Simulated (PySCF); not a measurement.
# C7H11F: results and run times by method

C7H11F (SMILES CC(C)C1=C(F)C1C) has 19 atoms, and is taken here as neutral and with spin multiplicity 1. A TDDFT calculation at the PBE0/def2-SVPD level (251 basis functions) finished in 55 s in PySCF, on 1 thread of an Arm Neoverse V1. Every run below took under a minute.

Neighbour distances: C–F 1.33 Å, C–C 1.30 to 1.53 Å, C–H 1.09 to 1.10 Å. TDDFT calculations with polarisability and fields on a grid, computed with PySCF 2.14.0 (with in-house routines). Settings: density fitting. Hardware for each run: 1 thread of an Arm Neoverse V1.

| Method | Basis | Lowest singlet excitation (eV) | HOMO–LUMO gap (eV) | Wall time | Notes |
| --- | --- | --- | --- | --- | --- |
| BHandHLYP | pcSseg-1 (191 functions) | 7.28 | 9.66 | 33 s | 1 singlet and 5 triplets; Tamm–Dancoff |
| PBE0 | def2-SVPD (251 functions) | 6.18 | 7.34 | 55 s | 6 singlets and 2 triplets |

No cost ratio is given, since the runs differ in settings.

Each time is the wall time of a single run on a host shared with other jobs, which makes it rough. Results belong to these settings; their convergence is not shown here.
